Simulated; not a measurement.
# The cost of calculations on Si10NO24

The system is a supercell of composition Si10NO24. A run at the HSE06 level (35 atoms, 1×1×1 shifted k mesh) took 1.9 min, on 8 threads of an Intel Xeon 6975P-C (Granite Rapids), building on an earlier run.

Cell: 35 atoms, edges of 7.454, 7.454 and 10.042 Å, angles of 70.3°, 70.3° and 71.4°, 13.75 Å³ per atom. Single points with forces, computed with an electronic-structure code. Settings: a 1×1×1 shifted k mesh; spin-polarised; total moment held. Each run used 8 threads of an Intel Xeon 6975P-C (Granite Rapids).

| Method | Basis | Gap (eV) | Largest force (eV/Å) | Net moment (μB) | Wall time | Notes |
| --- | --- | --- | --- | --- | --- | --- |
| PBE | PAW (an earlier set), 550 eV | 0.28 | 0.025 | 3.00 | 5.0 s |  |
| r²SCAN | PAW (an earlier set), 500 eV | 0.82 | 0.739 | 3.00 | 8.8 s |  |
| HSE06 | PAW (an earlier set), 420 eV | 2.34 | 1.582 | 3.00 | 1.9 min | started from an earlier run; also populations, field gradients and analysis of states |

No ratio to PBE is drawn for r²SCAN or HSE06, since the runs differ in settings.

The HSE06 run was launched with `dft run input.yaml --threads 8 --pin off --max-ram 19783MiB --backend cpu --events-out ev --progress --plain --runs-dir out`.

Each time is the wall time of a single run on a shared host, where other jobs can slow it. The program was a development build of December 2026, and later builds may differ in speed. With spin, its times can include a search for a lower state. Gaps lie between the cell's highest filled and lowest empty level on the k mesh. The 1×1×1 mesh is coarse, and a denser one would cost more. Results belong to these settings; their convergence is not shown here.
